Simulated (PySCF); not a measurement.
# The cost of calculations on C7H18Cl2SSi2

C7H18Cl2SSi2 (SMILES CCCCS[Si](C)(C)[Si](C)(Cl)Cl) has 30 atoms, and is taken here as neutral and with spin multiplicity 1. A run at the PBE0/6-31G* level (224 basis functions) needed 33 s in PySCF, on 1 thread of an Arm Neoverse V2. Every run below took under five minutes.

Neighbour distances include: Si–Cl 2.05 Å, Si–S 2.18 Å, Si–Si 2.35 Å, C–S 1.83 Å. NMR calculation with field gradients, run with PySCF 2.14.0 (with in-house routines). Settings: 6-31G* (224 functions); density fitting. B97-2 took 70 s on 1 thread of an Arm Neoverse V2. Result: mean C shielding 177.9 ppm, mean H shielding 31.52 ppm, HOMO–LUMO gap 6.09 eV.

The geometry is the same as above. Single point, computed with PySCF 2.14.0 (with in-house routines). Settings: 6-31G* (224 functions); density fitting. PBE0 took 33 s on 1 thread of an Arm Neoverse V2. Result: energy −2174.22072 hartree, HOMO–LUMO gap 6.31 eV, dipole 1.85 D.

Each time is the wall time of a single run on a host shared with other jobs, which makes it rough. The results hold for the settings shown, and need not be converged.
